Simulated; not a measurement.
Timings for GaSi3HF: PBE0, CCSD(T) and more

GaSi3HF (SMILES F[SiH]1[Si]2=[Si][Ga]21) has 6 atoms, and is taken here as neutral and with spin multiplicity 2. A run at the CCSD(T)/def2-SVP level (105 basis functions) took 44 s, on 2 threads of an Arm Neoverse V2. Every run below took under a minute.

Neighbour distances: Ga–Si 2.41 to 2.48 Å, Si–Si 2.26 to 2.35 Å, Si–F 1.63 Å, Si–H 1.49 Å. Single points, run with an electronic-structure code. Settings: unrestricted. Each run used 2 threads of an Arm Neoverse V2.

Method   Basis                       Energy (hartree)  Correlation energy (hartree)  Dipole (D)  Wall time  Notes
PBE0     def2-TZVPD (232 functions)  −2893.13964       –                             1.23        38 s       also forces
MP2      def2-TZVPP (219 functions)  −2890.89572       −0.78391                      –           56 s       25 frozen orbitals
CCSD(T)  def2-SVP (105 functions)    −2890.12781       −0.70158                      –           44 s       25 frozen orbitals

No ratio to PBE0/def2-TZVPD is drawn for MP2/def2-TZVPP or CCSD(T)/def2-SVP, since the runs differ in settings. ⟨S²⟩ of the unrestricted determinant reaches 1.00, against 0.75 for a pure spin state.

The CCSD(T)/def2-SVP run was launched with:
    dft run input.yaml --threads 2 --pin off --max-ram 4350MiB --events-out events.jsonl --progress --plain --runs-dir runs

Each time is the wall time of a single run on a host shared with other jobs, which makes it rough. The times of the program are those of a development build of December 2026. Unless noted, its times include a search for a lower state from other starts. The results hold for the settings shown, and need not be converged.
